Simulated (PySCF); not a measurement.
Timings for C5H7NO: BLYP, HSE06 and more

C5H7NO (SMILES CC#CCC(N)=O) has 14 atoms, and is taken here as neutral and with spin multiplicity 1. An NMR calculation at the HSE06/pcseg-1 level (133 basis functions) finished in 23 s in PySCF, on 1 thread of an Arm Neoverse V1. Every run below took under a minute.

Neighbour distances include: C–O 1.21 Å, C–N 1.35 Å, C–C 1.20 to 1.53 Å, N–H 1.01 Å. NMR calculations, computed with PySCF 2.14.0 (with in-house routines). Settings: density fitting. Each run used 1 thread of an Arm Neoverse V1.

Method  Basis                    Mean C shielding (ppm)  Mean H shielding (ppm)  HOMO–LUMO gap (eV)  Wall time  Notes
BLYP    cc-pVDZ (133 functions)  124.9                   28.51                   5.39                13 s       continuum solvent, chloroform; also field gradients
HSE06   pcseg-1 (133 functions)  123.2                   28.54                   7.17                23 s
PBE0    STO-3G (42 functions)    180.2                   30.09                   8.13                3.9 s      continuum solvent, acetonitrile

No ratio to BLYP/cc-pVDZ is drawn for HSE06/pcseg-1 or PBE0/STO-3G, since the runs differ in settings.

Times are wall-clock times, each measured once on a host shared with other jobs, which makes it rough. The results hold for the settings shown, and need not be converged.
